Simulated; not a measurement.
# GaGeH5OF at 2 levels of theory: results, times and hardware

GaGeH5OF (SMILES [OH2+][Ge+]([F])[GaH3-]) has 9 atoms, and is taken here with a charge of +1 and with spin multiplicity 1. A run at the r²SCAN-D4/def2-SVP level (117 basis functions) took 1.0 s, on 2 threads of an Intel Xeon 6975P-C (Granite Rapids). Every run below took under ten seconds.

Neighbour distances include: Ga–Ge 2.74 Å, Ge–F 1.93 Å, Ge–O 2.21 Å, Ga–H 1.54 to 1.72 Å. Single points, computed with an electronic-structure code. Each run used 2 threads of an Intel Xeon 6975P-C (Granite Rapids).

| Method | Basis | Energy (hartree) | HOMO–LUMO gap (eV) | Wall time | Notes |
| --- | --- | --- | --- | --- | --- |
| r²SCAN-D4 | def2-SVP (117 functions) | −4178.94765 | 4.40 | 1.0 s | no search from other starts |
| HF | STO-3G (51 functions) | −4127.17199 | – | 0.24 s |  |

No ratio is drawn from the two times, since the runs differ in settings.

The r²SCAN-D4/def2-SVP run was launched with `dft run input.yaml --threads 2 --pin off --max-ram 4350MiB --events-out events.jsonl --progress --plain --runs-dir runs`.

Each time is the wall time of a single run on a shared host, where other jobs can slow it. The program was a development build of December 2026, and later builds may differ in speed. Unless noted, its times include a search for a lower state from other starts. The results hold for the settings shown, and need not be converged.
